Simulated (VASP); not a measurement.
# Timings for MoGa: PBE and r²SCAN

The system is a crystal of composition MoGa. A run at the r²SCAN level (8 atoms, 6×6×6 k mesh) finished in 9.0 min in VASP, with 1 MPI rank on an AMD EPYC (Zen 5).

Cell: 8 atoms, space group P2_13, edges of 5.007 Å, angles of 90°, 15.69 Å³ per atom. Single points with forces and stress, run with VASP 6.6.1. Settings: plane waves to 520 eV with PAW (Ga_d, Mo_sv); a 6×6×6 k mesh; no spin polarisation.

| Method | Gap (eV) | Pressure (GPa) | Largest force (eV/Å) | Wall time | Hardware |
| --- | --- | --- | --- | --- | --- |
| PBE | none | 0.4 | 0.015 | 3.9 min | 1 MPI rank, virtual AMD Turin |
| r²SCAN | none | −3.0 | 0.107 | 9.0 min | 1 MPI rank, AMD EPYC (Zen 5) |

No cost ratio is given, since the runs differ in hardware and settings. The time of r²SCAN includes a first step with PBE, which took 1.9 min. A busy host probably lengthened the run of PBE.

Each step of the r²SCAN run was launched with `mpirun -np 1 vasp_std > vasp.out`.

Each time is the wall time of a single run on a shared host, where other jobs can slow it. The results hold for the settings shown, and need not be converged.
